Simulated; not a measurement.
# The cost of calculations on C4H4BN3

C4H4BN3 (SMILES Bn1cnc(C#N)c1) has 12 atoms, and is taken here as neutral and with spin multiplicity 1. A run at the CCSD(T)/def2-SVP level (132 basis functions) took 29 s, on 2 threads of an Intel Xeon at 2.7 GHz. Every run below took under a minute.

Neighbour distances include: C–N 1.17 to 1.41 Å, C–C 1.38 to 1.43 Å, B–N 1.44 Å, C–H 1.09 to 1.10 Å. Single points, computed with an electronic-structure code. Hardware for each run: 2 threads of an Intel Xeon at 2.7 GHz.
- PBE0 (def2-SVPD, 192 functions; also forces): 6.6 s; energy −343.28555 hartree, HOMO–LUMO gap 5.25 eV, dipole 5.88 D
- MP2 (def2-TZVPP, 304 functions; 8 frozen orbitals): 13 s; energy −343.25295 hartree, correlation energy −1.29687 hartree
- CCSD(T) (def2-SVP, 132 functions; 8 frozen orbitals): 29 s; energy −342.71969 hartree, correlation energy −1.14868 hartree

No ratio to PBE0/def2-SVPD is drawn for MP2/def2-TZVPP or CCSD(T)/def2-SVP, since the runs differ in settings.

Another geometry was used too. Neighbour distances include: C–N 1.15 to 1.38 Å, C–C 1.37 to 1.41 Å, B–N 1.42 Å, C–H 1.07 Å. Single point, run with an electronic-structure code. Settings: def2-SVP (132 functions); no search from other starts. r²SCAN-D4 took 2.5 s on 2 threads of an Intel Xeon at 2.7 GHz. Result: energy −343.47246 hartree, HOMO–LUMO gap 3.81 eV.

The CCSD(T)/def2-SVP run was launched with `dft run input.yaml --threads 2 --pin off --max-ram 5220MiB --events-out events.jsonl --progress --plain --runs-dir runs`.

Times are wall-clock times, each measured once on a shared host, where other jobs can slow it. The program was a development build of December 2026, and later builds may differ in speed. Unless noted, its times include a search for a lower state from other starts. The results hold for the settings shown, and need not be converged.
